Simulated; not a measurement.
# How long does PBE0 take for C2H6Cl3InS?

C2H6Cl3InS has 13 atoms, and is taken here as neutral and with spin multiplicity 3, which need not be its ground state. A run at the PBE0-D4/def2-TZVP level (296 basis functions) needed 68 s, on 4 threads of an Arm Neoverse V1.

Neighbour distances: In–Cl 2.36 to 2.39 Å, In–S 2.67 Å, C–S 1.83 Å, C–H 1.10 Å. Single points, computed with an electronic-structure code. Settings: def2-TZVP (296 functions); unrestricted; no search from other starts; core potential. Hardware for each run: 4 threads of an Arm Neoverse V1.

| Method | Energy (hartree) | Wall time | Notes |
| --- | --- | --- | --- |
| PBE-D4 | −2048.03227 | 36 s | started from an earlier run |
| r²SCAN-D4 | −2048.76563 | 88 s | started from an earlier run |
| PBE0-D4 | −2048.16436 | 68 s |  |

No ratio to PBE-D4 is drawn for r²SCAN-D4 or PBE0-D4, because of different settings or a start from an earlier run.

The PBE0-D4 run was launched with `dft run in.yaml --threads 4 --pin off --events-out ev --progress --plain --max-ram 4787MiB`.

Each time is the wall time of a single run on a host shared with other jobs, which makes it rough. The program was a development build of December 2026, and later builds may differ in speed. Results belong to these settings; their convergence is not shown here.
